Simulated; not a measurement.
# HClF: results and run times by method

HClF has 3 atoms, and is taken here with a charge of −1 and with spin multiplicity 1. A run at the MP2/aug-cc-pVTZ level needed 3.5 s, on 1 thread of an Arm Neoverse V2. Every run below took under ten seconds.

No bond of normal length joins H, Cl and F, which come within 2.03 Å. Single point with forces, computed with an electronic-structure code. Settings: aug-cc-pVTZ. CAM-B3LYP-D4 took 2.4 s on 1 thread of an Intel Xeon Platinum 8259CL (Cascade Lake). Result: energy −560.62158 hartree.

Another geometry was used too. No bond of normal length joins Cl, F and H, which come within 1.76 Å. Single point with forces, computed with an electronic-structure code. Settings: aug-cc-pVTZ. MP2 took 3.5 s on 1 thread of an Arm Neoverse V2. Result: energy −559.94093 hartree, correlation energy −0.53807 hartree.

The MP2 run was launched with `dft run input.yaml --threads 1 --pin off --max-ram 2560MiB --backend cpu --events-out ev --progress --plain --runs-dir out`.

Times are wall-clock times, each measured once on a host shared with other jobs, which makes it rough. The times of the program are those of a development build of December 2026. Unless noted, its times include a search for a lower state from other starts. Results belong to these settings; their convergence is not shown here.
